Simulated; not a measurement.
# How long does HSE06 take for Zr31TaO64?

The system is a supercell of composition Zr31TaO64 with a charge of +1 per cell. A run at the HSE06 level (96 atoms, 1×1×1 k mesh) needed 81 s, on 8 threads of an Intel Xeon 6975P-C (Granite Rapids), building on an earlier run. Every run below took under five minutes.

Cell: 96 atoms, edges of 10.379, 10.483 and 10.758 Å, angles of 90°, 99.7° and 90°, 12.02 Å³ per atom. Single points with forces, run with an electronic-structure code. Settings: no spin polarisation. Hardware for each run: 8 threads of an Intel Xeon 6975P-C (Granite Rapids).
- PBE (plane waves to 420 eV with PAW (an earlier set); 2×2×2 shifted mesh; started from an earlier run; also populations and analysis of states): 41 s; gap 3.69 eV, largest force 0.031 eV/Å
- r²SCAN (plane waves to 500 eV with PAW (an earlier set); 1×1×1 mesh): 8.6 s; gap 4.00 eV, largest force 0.224 eV/Å
- HSE06 (plane waves to 420 eV with PAW (an earlier set); 1×1×1 mesh; started from an earlier run; also populations and analysis of states): 81 s; gap 5.07 eV, largest force 0.288 eV/Å

No ratio to PBE is drawn for r²SCAN or HSE06, since the runs differ in settings.

The HSE06 run was launched with `dft run input.yaml --threads 8 --pin off --max-ram 19783MiB --backend cpu --events-out ev --progress --plain --runs-dir out`.

Each time is the wall time of a single run on a host shared with other jobs, which makes it rough. The times of the program are those of a development build of December 2026. Gaps lie between the cell's highest filled and lowest empty level on the k mesh. The results hold for the settings shown, and need not be converged.
